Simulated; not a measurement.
# The cost of calculations on Ga2H2Cl4

Ga2H2Cl4 (SMILES [Cl][GaH-]1[Cl+][GaH-]([Cl])[Cl+]1) has 8 atoms, and is taken here as neutral and with spin multiplicity 3, which need not be its ground state. A run at the PBE0/def2-SVPD level (200 basis functions) needed 92 s, on 2 threads of an Arm Neoverse V2.

Neighbour distances: Ga–Cl 2.14 to 2.36 Å, Ga–H 1.54 Å. Single point, computed with an electronic-structure code. Settings: def2-SVPD (200 functions); unrestricted. PBE0 took 92 s on 2 threads of an Arm Neoverse V2. Result: energy −5689.57144 hartree.

Another geometry was used too. Neighbour distances: Ga–Cl 2.07 to 2.30 Å, Ga–H 1.54 Å. Single point, run with an electronic-structure code. Settings: def2-SVP (146 functions); unrestricted; no search from other starts. r²SCAN-D4 took 13 s on 2 threads of an Arm Neoverse V2. Result: energy −5690.52721 hartree.

The PBE0/def2-SVPD run was launched with `dft run input.yaml --threads 2 --pin off --max-ram 6090MiB --events-out events.jsonl --progress --plain --runs-dir runs`.

Each time is the wall time of a single run on a host shared with other jobs, which makes it rough. The times of the program are those of a development build of December 2026. Unless noted, its times include a search for a lower state from other starts. Results belong to these settings; their convergence is not shown here.
